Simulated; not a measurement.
# What PBE and r²SCAN cost for Li3VH12O10

The system is a periodic cell of composition Li3VH12O10. A run at the r²SCAN level (26 atoms, 4×4×4 k mesh) took 69 s, on 1 thread of an Arm Neoverse V2. Every run below took under five minutes.

Cell: 26 atoms, space group R3, edges of 6.338 Å, angles of 100.5°, 9.23 Å³ per atom. Single points with forces, stress, populations and field gradients, computed with an electronic-structure code. Settings: a 4×4×4 k mesh; no spin polarisation. Each one ran with 1 thread of an Arm Neoverse V2.

| Method | Basis | Gap (eV) | Pressure (GPa) | Largest force (eV/Å) | Wall time | Notes |
| --- | --- | --- | --- | --- | --- | --- |
| PBE | PAW, 420 eV | 3.85 | −1.5 | 0.733 | 37 s | also fields on a grid |
| r²SCAN | PAW, 500 eV | 4.19 | −4.6 | 1.139 | 69 s |  |

No ratio is drawn from the two times, since the runs differ in settings. The forces show that the atoms are well away from equilibrium.

The r²SCAN run was launched with `dft run input.yaml --threads 1 --pin off --max-ram 2560MiB --backend cpu --events-out ev --progress --plain --runs-dir out`.

Times are wall-clock times, each measured once on a shared host, where other jobs can slow it. The times of the program are those of a development build of December 2026. Gaps are read on the k mesh, which can miss the band edges. The results hold for the settings shown, and need not be converged.
